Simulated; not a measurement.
# The cost of calculations on C20H12F6O6S3

C20H12F6O6S3 (SMILES FC(F)(F)c1sc(-c2sc(-c3sc(C(F)(F)F)c4c3OCCO4)c3c2OCCO3)c2c1OCCO2) has 47 atoms, and is taken here as neutral and with spin multiplicity 3, which need not be its ground state. A run at the PBE0-D4/def2-SVP level (562 basis functions) finished in 23 s, on one NVIDIA H100 GPU and 2 threads of an AMD EPYC 7R13 (Zen 3). Every run below took under a minute.

Neighbour distances include: C–S 1.74 to 1.76 Å, C–F 1.36 Å, C–O 1.36 to 1.43 Å, C–C 1.39 to 1.52 Å. Single points, computed with an electronic-structure code. Settings: def2-SVP (562 functions); unrestricted; no search from other starts; density fitting. Each run used one NVIDIA H100 GPU and 2 threads of an AMD EPYC 7R13 (Zen 3).
- PBE-D4 (started from an earlier run): 17 s; energy −3010.11996 hartree
- PBE0-D4: 23 s; energy −3010.22234 hartree

No cost ratio is given, since the runs differ in settings.

The PBE0-D4 run was launched with `dft run in.yaml --threads 2 --pin off --events-out ev --progress --plain --max-ram 32768MiB --backend cuda --devices 0, --max-vram 18GiB`.

Each time is the wall time of a single run on a host shared with other jobs, which makes it rough. Other jobs may have used the GPU too. The times of the program are those of a development build of December 2026. The results hold for the settings shown, and need not be converged.
